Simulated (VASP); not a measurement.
# VMnPdO4 at 2 levels of theory: results, times and hardware

The system is a crystal of composition VMnPdO4. A run at the r²SCAN level (14 atoms, 6×6×5 k mesh) took 43 min in VASP, with 1 MPI rank on an Intel Xeon.

Cell: 14 atoms, space group Cmcm, edges of 5.240, 5.240 and 6.375 Å, angles of 90°, 90° and 113.4°, 11.48 Å³ per atom. Single point with forces and stress, computed with VASP 6.6.1. Settings: plane waves to 660 eV with PAW (Mn_pv, O, Pd, V_sv); a 6×6×5 k mesh; no spin polarisation. r²SCAN took 43 min with 1 MPI rank on an Intel Xeon. Result: no gap, pressure 1.8 GPa, largest force 3.105 eV/Å.

The forces show that the atoms are well away from equilibrium. The time of r²SCAN includes a first step with PBE, which took 17 min.

Another cell: 14 atoms, space group Cmcm, edges of 5.297, 5.297 and 6.444 Å, angles of 90°, 90° and 113.4°, 11.85 Å³ per atom. Single point with forces, stress and populations, computed with VASP 6.6.1. Settings: plane waves to 600 eV with PAW (Mn_pv, O, Pd, V_sv); a 4×4×3 k mesh; spin-polarised. PBE+U (U = 2.35 eV on Mn, 1.36 eV on Pd, 1.86 eV on V) took 10 min with 1 MPI rank on an AMD EPYC (Zen 5). Result: no gap, pressure 11.4 GPa, largest force 1.257 eV/Å, net moment 8.12 μB.

The forces show that the atoms are well away from equilibrium.

Each step of the r²SCAN run was launched with `mpirun -np 1 vasp_std > vasp.out`.

Each time is the wall time of a single run on a shared host, where other jobs can slow it. Results belong to these settings; their convergence is not shown here.
